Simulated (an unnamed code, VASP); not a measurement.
# CuCdCl3: results and run times by method

The system is a periodic cell of composition CuCdCl3. A relaxation of cell and atoms at the r²SCAN+rVV10 level (10 atoms, 4×4×4 k mesh) needed 1.7 min in the unnamed code, on 4 threads of an Arm Neoverse V1.

Starting cell: 10 atoms, edges of 7.092 Å, angles of 54.5°, 22.01 Å³ per atom. Relaxation of cell and atoms, computed with the unnamed code. Further output: fields on a grid. Settings: plane waves to 500 eV with PAW; a 4×4×4 k mesh; no spin polarisation. r²SCAN+rVV10 took 1.7 min on 4 threads of an Arm Neoverse V1. Result: relaxed volume 22.13 Å³/atom, gap 1.12 eV.

The cell is the same as at the start above. Single point with forces and stress, computed with VASP 6.6.1. Settings: plane waves to 600 eV with PAW (Cd, Cl, Cu); a 4×4×4 k mesh; no spin polarisation; PBEsol. Result: gap 0.63 eV, pressure 0.3 GPa.

The r²SCAN+rVV10 run was launched with `dft run input.yaml --threads 4 --pin off --max-ram 4608MiB --backend cpu --events-out ev --progress --plain --runs-dir out`.

Each time is the wall time of a single run on a host shared with other jobs, which makes it rough. The times of the unnamed code are those of a development build of December 2026. Gaps are read on the k mesh, which can miss the band edges. Results belong to these settings; their convergence is not shown here.
